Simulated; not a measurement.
# The cost of calculations on WSi11O24

The system is a supercell of composition WSi11O24 with a charge of −1 per cell. A run at the HSE06 level (36 atoms, 1×1×1 shifted k mesh) took 30 s, on one NVIDIA H100 GPU and 4 threads of an AMD EPYC 7R13 (Zen 3).

Cell: 36 atoms, edges of 9.902, 9.902 and 5.443 Å, angles of 90°, 90° and 120°, 12.84 Å³ per atom. Single points with forces, populations and analysis of states, computed with an electronic-structure code. Settings: a 1×1×1 shifted k mesh; spin-polarised; symmetry off.
- r²SCAN (plane waves to 500 eV with PAW): 34 s on 4 threads of an AMD EPYC 7R13 (Zen 3); gap 1.30 eV, largest force 0.573 eV/Å, net moment 1.00 μB
- HSE06 (plane waves to 420 eV with PAW): 30 s on one NVIDIA H100 GPU and 4 threads of an AMD EPYC 7R13 (Zen 3); gap 2.53 eV, largest force 0.734 eV/Å, net moment 1.00 μB

No cost ratio is given, since the runs differ in hardware and settings. The forces show that the atoms are well away from equilibrium.

The HSE06 run was launched with `dft run in.yaml --threads 4 --pin off --max-ram 42750MiB --runs-dir r --events-out ev --progress --plain --backend cuda --devices 0, --max-vram 37GiB`.

Times are wall-clock times, each measured once on a host shared with other jobs, which makes it rough. Other jobs may have used the GPU too. The times of the program are those of a development build of December 2026. With spin, its times can include a search for a lower state. Gaps lie between the cell's highest filled and lowest empty level on the k mesh. The 1×1×1 mesh is coarse, and a denser one would cost more. Results belong to these settings; their convergence is not shown here.
